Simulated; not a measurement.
The cost of calculations on CF4Li

CF4Li has 6 atoms, and is taken here with a charge of +1 and with spin multiplicity 1. A run at the CCSD(T)/def2-TZVPPD level (219 basis functions) needed 29 s, on 4 threads of an Intel Xeon 6975P-C (Granite Rapids). Every run below took under a minute.

Neighbour distances: C–F 1.29 to 1.42 Å, Li–F 1.83 Å. Single points, computed with an electronic-structure code. Each run used 4 threads of an Intel Xeon 6975P-C (Granite Rapids).

Method     Basis                        Energy (hartree)  Correlation energy (hartree)  HOMO–LUMO gap (eV)  Wall time  Notes
BLYP-D4    def2-TZVPPD (219 functions)  −444.95968        –                             –                   0.95 s
PBE-D4     def2-TZVPPD (219 functions)  −444.55802        –                             –                   0.75 s
B97M-V     def2-TZVPPD (219 functions)  −444.87900        –                             –                   2.2 s
r²SCAN-D4  def2-TZVPPD (219 functions)  −444.81524        –                             –                   1.2 s
HF         STO-3G (30 functions)        −436.79082        –                             –                   0.10 s
B3LYP-D4   def2-TZVPPD (219 functions)  −445.00015        –                             –                   1.2 s
PBE0-D4    def2-TZVPPD (219 functions)  −444.55955        –                             11.60               1.1 s
ωB97M-V    def2-TZVPPD (219 functions)  −444.89059        –                             –                   2.7 s
B2PLYP     def2-TZVPPD (219 functions)  −444.75366        –                             –                   2.1 s      5 frozen orbitals
MP2        def2-QZVPPD (362 functions)  −444.39585        −1.28225                      –                   6.0 s      5 frozen orbitals
CCSD(T)    def2-TZVPPD (219 functions)  −444.31809        −1.22291                      –                   29 s       5 frozen orbitals

With matching settings and hardware, ωB97M-V/def2-TZVPPD took about 1.2 times as long as B97M-V/def2-TZVPPD, B2PLYP/def2-TZVPPD about as long and CCSD(T)/def2-TZVPPD about 13 times. No ratio to B97M-V/def2-TZVPPD is drawn for MP2/def2-QZVPPD, since the runs differ in settings.

The CCSD(T)/def2-TZVPPD run was launched with:
    dft run in.yaml --threads 4 --pin off --events-out ev --progress --plain --max-ram 9574MiB

Each time is the wall time of a single run on a shared host, where other jobs can slow it. The program was a development build of December 2026, and later builds may differ in speed. Unless noted, its times include a search for a lower state from other starts. Results belong to these settings; their convergence is not shown here.
